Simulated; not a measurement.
# The cost of calculations on Ca2SnS4

The system is a crystal of composition Ca2SnS4. A relaxation of cell and atoms at the r²SCAN+rVV10 level (7 atoms, 4×4×6 k mesh) needed 57 s, on 2 threads of an AMD EPYC 7R13 (Zen 3). Every run below took under five minutes.

Starting cell: 7 atoms, space group P4/mmm, edges of 6.756, 6.756 and 3.653 Å, angles of 90°, 23.82 Å³ per atom. Relaxation of cell and atoms, run with an electronic-structure code. Settings: plane waves to 500 eV with PAW; a 4×4×6 k mesh; no spin polarisation. r²SCAN+rVV10 took 57 s on 2 threads of an AMD EPYC 7R13 (Zen 3). Result: relaxed volume 24.58 Å³/atom, no gap.

Starting cell: 14 atoms, space group P1, edges of 6.802, 6.534 and 7.384 Å, angles of 88.9°, 88.6° and 90.3°, 23.43 Å³ per atom. Relaxation of cell and atoms, run with an electronic-structure code. Settings: plane waves to 420 eV with PAW; a 4×4×4 k mesh; no spin polarisation. PBEsol took 76 s on one NVIDIA H100 GPU and 2 threads of an AMD EPYC 7R13 (Zen 3). Result: relaxed volume 26.51 Å³/atom, gap 1.83 eV.

The r²SCAN+rVV10 run was launched with `dft run input.yaml --threads 2 --pin off --max-ram 20275MiB --backend cpu --events-out ev --progress --plain --runs-dir out`.

Each time is the wall time of a single run on a host shared with other jobs, which makes it rough. Other jobs may have used the GPU too. The times of the program are those of a development build of December 2026. Gaps are read on the k mesh, which can miss the band edges. The results hold for the settings shown, and need not be converged.
